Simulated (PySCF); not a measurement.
# C8H6F2: results and run times by method

C8H6F2 (SMILES FC12C3C4C5C3C1C5(F)C42) has 16 atoms, and is taken here as neutral and with spin multiplicity 1. An NMR calculation at the PBE0/pcSseg-1 level (200 basis functions) took 31 s in PySCF, on 1 thread of an Arm Neoverse V2. Every run below took under a minute.

Neighbour distances: C–F 1.35 Å, C–C 1.54 to 1.55 Å, C–H 1.08 Å. NMR calculations with field gradients, run with PySCF 2.14.0 (with in-house routines). Settings: density fitting. Each one ran with 1 thread of an Arm Neoverse V2.

| Method | Basis | Mean C shielding (ppm) | Mean H shielding (ppm) | HOMO–LUMO gap (eV) | Wall time | Notes |
| --- | --- | --- | --- | --- | --- | --- |
| HCTH407 | IGLO-II (256 functions) | 122.9 | 28.13 | 6.42 | 45 s |  |
| PBE0 | pcSseg-1 (200 functions) | 125.3 | 27.71 | 8.90 | 31 s | also fields on a grid |

No cost ratio is given, since the runs differ in settings.

Each time is the wall time of a single run on a host shared with other jobs, which makes it rough. Results belong to these settings; their convergence is not shown here.
